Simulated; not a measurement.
# Timings for CHBSi2: r²SCAN, CCSD(T) and more

CHBSi2 (SMILES C1=[Si]2[Si]B12) has 5 atoms, and is taken here as neutral and with spin multiplicity 1. A run at the CCSD(T)/def2-TZVPP level (160 basis functions) needed 50 s, on 1 thread of an Intel Xeon at 2.5 GHz (Skylake/Cascade Lake). Every run below took under a minute.

Neighbour distances include: Si–Si 2.51 Å, Si–C 1.86 Å, B–Si 1.90 to 2.12 Å, B–C 1.41 Å. Single points, run with an electronic-structure code. Each run used 1 thread of an Intel Xeon at 2.5 GHz (Skylake/Cascade Lake).

| Method | Basis | Energy (hartree) | Correlation energy (hartree) | HOMO–LUMO gap (eV) | Dipole (D) | Wall time | Notes |
| --- | --- | --- | --- | --- | --- | --- | --- |
| PBE0 | def2-TZVPD (169 functions) | −642.14014 | – | 2.87 | 0.57 | 13 s | also forces |
| CCSD(T) | def2-TZVPP (160 functions) | −641.41689 | −0.50563 | – | – | 50 s | 12 frozen orbitals |

No cost ratio is given, since the runs differ in settings.

Another geometry was used too. Neighbour distances include: Si–Si 2.37 Å, Si–C 1.93 Å, B–Si 1.94 to 2.36 Å, B–C 1.40 Å. Single point, run with an electronic-structure code. Settings: def2-SVP (69 functions); no search from other starts. r²SCAN-D4 took 5.7 s on 1 thread of an Intel Xeon at 2.5 GHz (Skylake/Cascade Lake). Result: energy −642.08705 hartree, HOMO–LUMO gap 1.40 eV.

A busy host probably lengthened the run of r²SCAN-D4.

The CCSD(T)/def2-TZVPP run was launched with `dft run input.yaml --threads 1 --pin off --max-ram 2610MiB --events-out events.jsonl --progress --plain --runs-dir runs`.

Times are wall-clock times, each measured once on a host shared with other jobs, which makes it rough. The program was a development build of December 2026, and later builds may differ in speed. Unless noted, its times include a search for a lower state from other starts. Results belong to these settings; their convergence is not shown here.
